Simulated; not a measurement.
# What r²SCAN and CCSD(T) cost for CH5BLiS

CH5BLiS (SMILES [Li][S+](B)C) has 9 atoms, and is taken here with a charge of +1 and with spin multiplicity 1. A run at the CCSD(T)/def2-TZVP level (143 basis functions) needed 22 s, on 1 thread of an Intel Xeon Platinum 8259CL (Cascade Lake). Every run below took under a minute.

Neighbour distances include: C–S 1.83 Å, B–S 1.75 Å, Li–S 2.31 Å, C–H 1.09 Å. Single points, computed with an electronic-structure code. Each one ran with 1 thread of an Intel Xeon Platinum 8259CL (Cascade Lake).

| Method | Basis | Energy (hartree) | Wall time | Notes |
| --- | --- | --- | --- | --- |
| r²SCAN-D4 | def2-SVP (80 functions) | −471.22978 | 1.8 s | no search from other starts |
| HF | STO-3G (29 functions) | −465.12007 | 0.20 s |  |

No ratio is drawn from the two times, since the runs differ in settings.

Another geometry was used too. Neighbour distances include: C–S 1.81 Å, B–S 1.78 Å, Li–S 2.34 Å, C–H 1.10 Å. Single point, run with an electronic-structure code. Settings: def2-TZVP (143 functions). CCSD(T) (7 frozen orbitals) took 22 s on 1 thread of an Intel Xeon Platinum 8259CL (Cascade Lake). Result: energy −470.85782 hartree, correlation energy −0.54143 hartree.

The CCSD(T)/def2-TZVP run was launched with `dft run input.yaml --threads 1 --pin off --max-ram 2610MiB --events-out events.jsonl --progress --plain --runs-dir runs`.

Times are wall-clock times, each measured once on a shared host, where other jobs can slow it. The times of the program are those of a development build of December 2026. Unless noted, its times include a search for a lower state from other starts. The results hold for the settings shown, and need not be converged.
